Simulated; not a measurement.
Timings for CH6GeInN: LDA, CCSD(T) and more

CH6GeInN (SMILES [GeH3][CH]=[N][InH2]) has 10 atoms, and is taken here as neutral and with spin multiplicity 1. A run at the CCSD(T)/def2-TZVPP level (244 basis functions) needed 66 s, on 4 threads of an AMD EPYC 9R45 (Zen 5). Every run below took under five minutes.

Neighbour distances include: In–N 2.10 Å, Ge–C 1.98 Å, C–N 1.26 Å, In–H 1.71 to 1.73 Å. Single points, computed with an electronic-structure code. Each one ran with 4 threads of an AMD EPYC 9R45 (Zen 5).

Method     Basis                         Energy (hartree)  Correlation energy (hartree)  HOMO–LUMO gap (eV)  Dipole (D)  Wall time  Notes
LDA        def2-TZVPP (244 functions)    −2359.24543       –                             1.94                –           0.55 s     core potential
revPBE-D4  def2-TZVPP (244 functions)    −2363.45721       –                             2.11                –           0.80 s     core potential
B97M-V     def2-TZVPP (244 functions)    −2363.18505       –                             2.39                –           2.9 s      core potential
r²SCAN-D4  def2-TZVPP (244 functions)    −2363.57835       –                             2.48                1.58        1.6 s      core potential; also forces
BHLYP-D4   def2-TZVPP (244 functions)    −2363.42002       –                             5.75                –           1.4 s      core potential
HSE06-D4   def2-TZVPP (244 functions)    −2363.19077       –                             3.22                –           1.4 s      core potential
PBE0-D4    def2-TZVPP (244 functions)    −2363.19759       –                             3.97                –           1.2 s      core potential
B2PLYP     def2-TZVPP (244 functions)    −2362.90595       –                             –                   –           2.3 s      15 frozen orbitals; core potential
MP2        ANO-RCC-VTZP (255 functions)  −8072.51931       −1.38566                      –                   –           41 s       29 frozen orbitals; scalar-relativistic
RPA@PBE    def2-TZVPP (244 functions)    −2361.72389       −1.44493                      –                   –           2.2 s      15 frozen orbitals; core potential
CCSD(T)    def2-TZVPP (244 functions)    −2361.33276       −0.97663                      –                   –           66 s       15 frozen orbitals; core potential

With matching settings and hardware, B2PLYP/def2-TZVPP took about 0.79 times as long as B97M-V/def2-TZVPP, RPA@PBE/def2-TZVPP about 0.78 times and CCSD(T)/def2-TZVPP about 23 times. A ratio under one can come from fewer iterations or a quieter host. No ratio to B97M-V/def2-TZVPP is drawn for MP2/ANO-RCC-VTZP, since the runs differ in settings.

The CCSD(T)/def2-TZVPP run was launched with:
    dft run in.yaml --threads 4 --pin off --events-out ev --progress --plain --max-ram 10444MiB

Times are wall-clock times, each measured once on a shared host, where other jobs can slow it. The times of the program are those of a development build of December 2026. Unless noted, its times include a search for a lower state from other starts. The results hold for the settings shown, and need not be converged.
